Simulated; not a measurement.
# The cost of calculations on C2H6KSi

C2H6KSi has 10 atoms, and is taken here as neutral and with spin multiplicity 2. A run at the r²SCAN-D4/def2-SVP level (100 basis functions) took 4.8 s, on 2 threads of an Arm Neoverse V1. Every run below took under ten seconds.

Neighbour distances include: K–Si 3.13 Å, K–C 3.47 Å, Si–C 1.79 to 1.91 Å, K–H 1.85 Å. Single points, computed with an electronic-structure code. Settings: unrestricted. Hardware for each run: 2 threads of an Arm Neoverse V1.

| Method | Basis | Energy (hartree) | Wall time | Notes |
| --- | --- | --- | --- | --- |
| r²SCAN-D4 | def2-SVP (100 functions) | −968.73791 | 4.8 s | no search from other starts |
| HF | STO-3G (38 functions) | −956.79891 | 0.52 s |  |

No ratio is drawn from the two times, since the runs differ in settings. ⟨S²⟩ of the unrestricted determinant reaches 1.03, against 0.75 for a pure spin state.

The r²SCAN-D4/def2-SVP run was launched with `dft run input.yaml --threads 2 --pin off --max-ram 4350MiB --events-out events.jsonl --progress --plain --runs-dir runs`.

Each time is the wall time of a single run on a shared host, where other jobs can slow it. The times of the program are those of a development build of December 2026. Unless noted, its times include a search for a lower state from other starts. Results belong to these settings; their convergence is not shown here.
